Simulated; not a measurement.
# How long does CCSD(T) take for CH2LiSi?

CH2LiSi has 5 atoms, and is taken here with a charge of −1 and with spin multiplicity 1. A run at the CCSD(T)/def2-TZVPPD level (141 basis functions) finished in 22 s, on 1 thread of an AMD EPYC (Zen 3). Every run below took under a minute.

Neighbour distances include: Si–C 1.66 Å, Li–Si 2.83 Å, Li–C 2.19 Å, C–H 1.09 Å. Single points, computed with an electronic-structure code. Each run used 1 thread of an AMD EPYC (Zen 3).
- PBE0 (def2-TZVPD, 115 functions; also forces): 4.2 s; energy −336.09939 hartree, HOMO–LUMO gap 4.28 eV
- CCSD(T) (def2-TZVPPD, 141 functions; 6 frozen orbitals): 22 s; energy −335.75161 hartree, correlation energy −0.39262 hartree

No cost ratio is given, since the runs differ in settings.

Another geometry was used too. Neighbour distances include: Si–C 1.71 Å, Li–Si 2.47 Å, Li–C 2.26 Å, C–H 1.09 Å. Single point, run with an electronic-structure code. Settings: def2-SVPD (72 functions); no search from other starts. r²SCAN-D4 took 2.0 s on 1 thread of an AMD EPYC (Zen 3). Result: energy −336.06572 hartree.

The CCSD(T)/def2-TZVPPD run was launched with `dft run input.yaml --threads 1 --pin off --max-ram 2610MiB --events-out events.jsonl --progress --plain --runs-dir runs`.

Times are wall-clock times, each measured once on a host shared with other jobs, which makes it rough. The program was a development build of December 2026, and later builds may differ in speed. Unless noted, its times include a search for a lower state from other starts. The results hold for the settings shown, and need not be converged.
